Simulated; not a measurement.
# ThN2H6O10: results and run times by method

The system is a periodic cell of composition ThN2H6O10. A run at the r²SCAN level (38 atoms, 3×3×4 k mesh) took 3.0 min, on 1 thread of an Arm Neoverse V1.

Starting cell: 38 atoms, space group C2/c, edges of 8.341, 8.341 and 5.954 Å, angles of 99.3°, 99.3° and 65.2°, 9.71 Å³ per atom. Relaxation of the atoms, run with an electronic-structure code. Further output: populations, fields on a grid and field gradients. Settings: plane waves to 420 eV with PAW; a 3×3×4 k mesh; no spin polarisation. PBE took 11 min on 1 thread of an Arm Neoverse V1. Result: gap 3.65 eV.

Cell: 38 atoms, space group C2/c, edges of 8.341, 8.341 and 5.954 Å, angles of 99.3°, 99.3° and 65.2°, 9.71 Å³ per atom. Single point with forces, stress, populations and field gradients, computed with an electronic-structure code. Settings: plane waves to 500 eV with PAW; a 3×3×4 k mesh; no spin polarisation. r²SCAN took 3.0 min on 1 thread of an Arm Neoverse V1. Result: gap 4.11 eV, pressure −2.1 GPa, largest force 0.654 eV/Å.

The forces show that the atoms are well away from equilibrium.

The r²SCAN run was launched with `dft run input.yaml --threads 1 --pin off --max-ram 3072MiB --backend cpu --events-out ev --progress --plain --runs-dir out`.

Times are wall-clock times, each measured once on a shared host, where other jobs can slow it. The program was a development build of December 2026, and later builds may differ in speed. Gaps are read on the k mesh, which can miss the band edges. Results belong to these settings; their convergence is not shown here.
